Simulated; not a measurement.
# Timings for Ba3SrTi4O12: PBE, r²SCAN and more

The system is a crystal of composition Ba3SrTi4O12. A relaxation of cell and atoms at the r²SCAN level (20 atoms, 6×4×4 k mesh) finished in 10 min, on 4 threads of an Intel Xeon 6975P-C (Granite Rapids).

Starting cell: 20 atoms, space group Cm, edges of 5.690, 6.937 and 6.937 Å, angles of 69.8°, 88.7° and 88.7°, 12.84 Å³ per atom. Relaxations of cell and atoms, run with an electronic-structure code. Settings: a 6×4×4 k mesh; no spin polarisation.
- PBE (plane waves to 420 eV with PAW): 3.6 min on 4 threads of an AMD EPYC 9R45 (Zen 5); relaxed volume 13.11 Å³/atom, gap 2.31 eV
- PBEsol (plane waves to 420 eV with PAW): 6.7 min on 4 threads of an Intel Xeon Platinum 8488C (Sapphire Rapids); relaxed volume 12.45 Å³/atom, gap 2.08 eV
- r²SCAN (plane waves to 500 eV with PAW; also fields on a grid): 10 min on 4 threads of an Intel Xeon 6975P-C (Granite Rapids); relaxed volume 12.74 Å³/atom, gap 2.57 eV

No ratio to PBE is drawn for r²SCAN, since the runs differ in hardware and settings.

The r²SCAN run was launched with `dft run input.yaml --threads 4 --pin off --max-ram 10240MiB --backend cpu --events-out ev --progress --plain --runs-dir out`.

Each time is the wall time of a single run on a shared host, where other jobs can slow it. The times of the program are those of a development build of December 2026. Gaps are read on the k mesh, which can miss the band edges. The results hold for the settings shown, and need not be converged.
